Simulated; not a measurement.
# LaPt2 at 2 levels of theory: results, times and hardware

The system is a crystal of composition LaPt2. A run at the r²SCAN level (3 atoms, 12×12×10 k mesh) needed 33 s, on 1 thread of an AMD EPYC 7R43 (Zen 3).

Cell: 3 atoms, space group P6/mmm, edges of 4.511, 4.511 and 3.961 Å, angles of 90°, 90° and 120°, 23.27 Å³ per atom. Single points with forces and stress, computed with an electronic-structure code. Settings: a 12×12×10 k mesh; no spin polarisation. Hardware for each run: 1 thread of an AMD EPYC 7R43 (Zen 3).
- PBE (plane waves to 420 eV with PAW; also bands on a path, DOS, Bader charges, populations and fields on a grid): 59 s; no gap, pressure 0.0 GPa
- r²SCAN (plane waves to 500 eV with PAW): 33 s; no gap, pressure −1.8 GPa

No ratio is drawn from the two times, since the runs differ in settings.

The r²SCAN run was launched with `dft run input.yaml --threads 1 --pin off --max-ram 2560MiB --backend cpu --events-out ev --progress --plain --runs-dir out`.

Times are wall-clock times, each measured once on a host shared with other jobs, which makes it rough. The times of the program are those of a development build of December 2026. The results hold for the settings shown, and need not be converged.
